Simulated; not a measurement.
C5H6N2O2 at 3 levels of theory: results, times and hardware

C5H6N2O2 (SMILES COc1cc(C=O)[nH]n1) has 15 atoms, and is taken here as neutral and with spin multiplicity 1. A run at the CCSD(T)/def2-SVP level (156 basis functions) took 2.8 min, on 2 threads of an Arm Neoverse V1. Every run below took under five minutes.

Neighbour distances include: C–O 1.21 to 1.41 Å, N–N 1.33 Å, C–N 1.33 to 1.35 Å, C–C 1.39 to 1.46 Å. Single points, computed with an electronic-structure code. Each one ran with 2 threads of an Arm Neoverse V1.

Method   Basis                       Energy (hartree)  Correlation energy (hartree)  Wall time  Notes
MP2      def2-TZVPP (363 functions)  −453.24674        −1.65989                      33 s       9 frozen orbitals
CCSD(T)  def2-SVP (156 functions)    −452.50021        −1.43487                      2.8 min    9 frozen orbitals

No cost ratio is given, since the runs differ in settings.

Another geometry was used too. Neighbour distances include: C–O 1.21 to 1.42 Å, N–N 1.33 Å, C–N 1.33 to 1.36 Å, C–C 1.39 to 1.45 Å. Single point, computed with an electronic-structure code. Settings: def2-SVP (156 functions); no search from other starts. r²SCAN-D4 took 5.1 s on 2 threads of an Arm Neoverse V1. Result: energy −453.47950 hartree, HOMO–LUMO gap 3.31 eV.

The CCSD(T)/def2-SVP run was launched with:
    dft run input.yaml --threads 2 --pin off --max-ram 5220MiB --events-out events.jsonl --progress --plain --runs-dir runs

Each time is the wall time of a single run on a shared host, where other jobs can slow it. The times of the program are those of a development build of December 2026. Unless noted, its times include a search for a lower state from other starts. Results belong to these settings; their convergence is not shown here.
